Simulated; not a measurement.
# How long does PBE0 take for Sn30H36?

Sn30H36 has 66 atoms, and is taken here with a charge of −1 and with spin multiplicity 2. A run at the PBE0-D4/def2-SVP level (960 basis functions) finished in 35 s, on one NVIDIA H100 GPU and 11 threads of an AMD EPYC 7R13 (Zen 3). Every run below took under a minute.

Neighbour distances: Sn–Sn 2.82 to 2.83 Å, Sn–H 1.74 to 1.75 Å. Single points, computed with an electronic-structure code. Settings: def2-SVP (960 functions); unrestricted; no search from other starts; density fitting; core potential. Hardware for each run: one NVIDIA H100 GPU and 11 threads of an AMD EPYC 7R13 (Zen 3).
- PBE-D4 (started from an earlier run): 15 s; energy −6451.44096 hartree
- B97M-V (started from an earlier run): 30 s; energy −6451.35906 hartree
- PBE0-D4: 35 s; energy −6451.78405 hartree

No ratio to PBE-D4 is drawn for B97M-V or PBE0-D4, because of different settings or a start from an earlier run.

The PBE0-D4 run was launched with `dft run in.yaml --threads 11 --pin off --events-out ev --progress --plain --max-ram 174080MiB --backend cuda --devices 0, --max-vram 75GiB`.

Times are wall-clock times, each measured once on a host shared with other jobs, which makes it rough. The program was a development build of December 2026, and later builds may differ in speed. Results belong to these settings; their convergence is not shown here.
